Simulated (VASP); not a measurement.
# What PBE and r²SCAN cost for Zr8TeO15

The system is a supercell of composition Zr8TeO15. A run at the r²SCAN level (24 atoms, 3×3×3 k mesh) finished in 27 min in VASP, with 1 MPI rank on an AMD EPYC 7R13 (Zen 3).

Cell: 24 atoms, edges of 7.170 Å, angles of 60°, 10.86 Å³ per atom. Single points with forces and stress, computed with VASP 6.6.1. Settings: a 3×3×3 k mesh; no spin polarisation.

| Method | Basis | Gap (eV) | Pressure (GPa) | Largest force (eV/Å) | Wall time | Hardware | Notes |
| --- | --- | --- | --- | --- | --- | --- | --- |
| PBE | PAW (O, Te, Zr_sv), 520 eV | 1.97 | 37.7 | 0.074 | 5.4 min | 1 MPI rank, AMD EPYC 9R45 (Zen 5) | also fields on a grid |
| r²SCAN | PAW (O, Te, Zr_sv), 580 eV | 2.39 | 35.0 | 0.118 | 27 min | 1 MPI rank, AMD EPYC 7R13 (Zen 3) | also field gradients |

No cost ratio is given, since the runs differ in hardware and settings. The time of r²SCAN includes a first step with PBE, which took 6.0 min. A busy host probably lengthened the run of r²SCAN.

Each step of the r²SCAN run was launched with `mpirun -np 1 vasp_std > vasp.out`.

Each time is the wall time of a single run on a host shared with other jobs, which makes it rough. Gaps lie between the cell's highest filled and lowest empty level on the k mesh. Results belong to these settings; their convergence is not shown here.
